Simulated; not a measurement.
The cost of calculations on CH5MgSi

CH5MgSi (SMILES [CH2+][Mg][SiH3]) has 8 atoms, and is taken here with a charge of +1 and with spin multiplicity 1. A geometry optimisation at the PBE0-D4/def2-TZVP level (130 basis functions) needed 96 s, on 2 threads of an Arm Neoverse V2.

Neighbour distances at the start: Mg–Si 2.61 Å, Mg–C 2.09 Å, Si–H 1.47 to 1.48 Å, C–H 1.10 Å. Geometry optimisations, run with an electronic-structure code.

Method   Basis                      Energy (hartree)  Wall time  Hardware                    Notes
PBE      def2-SVP (75 functions)    −529.76319        16 s       2 threads, Arm Neoverse N1  no search from other starts
PBE0-D4  def2-TZVP (130 functions)  −530.14423        96 s       2 threads, Arm Neoverse V2

No ratio is drawn from the two times, since the runs differ in hardware and settings.

The PBE0-D4/def2-TZVP run was launched with:
    dft run in.yaml --threads 2 --pin off --events-out ev --progress --plain --max-ram 4352MiB

Times are wall-clock times, each measured once on a shared host, where other jobs can slow it. The program was a development build of December 2026, and later builds may differ in speed. Unless noted, its times include a search for a lower state from other starts. Results belong to these settings; their convergence is not shown here.
